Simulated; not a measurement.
# Timings for InN2H5O: r²SCAN, CCSD(T) and more

InN2H5O (SMILES N[NH][InH][OH]) has 9 atoms, and is taken here as neutral and with spin multiplicity 1. A run at the CCSD(T)/def2-SVP level (93 basis functions) finished in 5.1 s, on 2 threads of an Intel Xeon 6975P-C (Granite Rapids). Every run below took under ten seconds.

Neighbour distances include: In–O 2.00 Å, In–N 2.03 Å, N–N 1.40 Å, In–H 1.70 Å. Single points, run with an electronic-structure code. Settings: core potential. Each one ran with 2 threads of an Intel Xeon 6975P-C (Granite Rapids).

| Method | Basis | Energy (hartree) | Correlation energy (hartree) | Wall time | Notes |
| --- | --- | --- | --- | --- | --- |
| MP2 | def2-TZVPP (213 functions) | −376.89104 | −0.96909 | 2.5 s | 7 frozen orbitals |
| CCSD(T) | def2-SVP (93 functions) | −376.35762 | −0.67828 | 5.1 s | 7 frozen orbitals |

No ratio is drawn from the two times, since the runs differ in settings.

Another geometry was used too. Neighbour distances include: In–O 1.95 Å, In–N 2.18 Å, N–N 1.44 Å, In–H 1.73 Å. Single point, run with an electronic-structure code. Settings: def2-SVP (93 functions); no search from other starts; core potential. r²SCAN-D4 took 1.1 s on 2 threads of an Intel Xeon 6975P-C (Granite Rapids). Result: energy −377.63402 hartree, HOMO–LUMO gap 2.65 eV.

The CCSD(T)/def2-SVP run was launched with `dft run input.yaml --threads 2 --pin off --max-ram 5220MiB --events-out events.jsonl --progress --plain --runs-dir runs`.

Times are wall-clock times, each measured once on a shared host, where other jobs can slow it. The times of the program are those of a development build of December 2026. Unless noted, its times include a search for a lower state from other starts. Results belong to these settings; their convergence is not shown here.
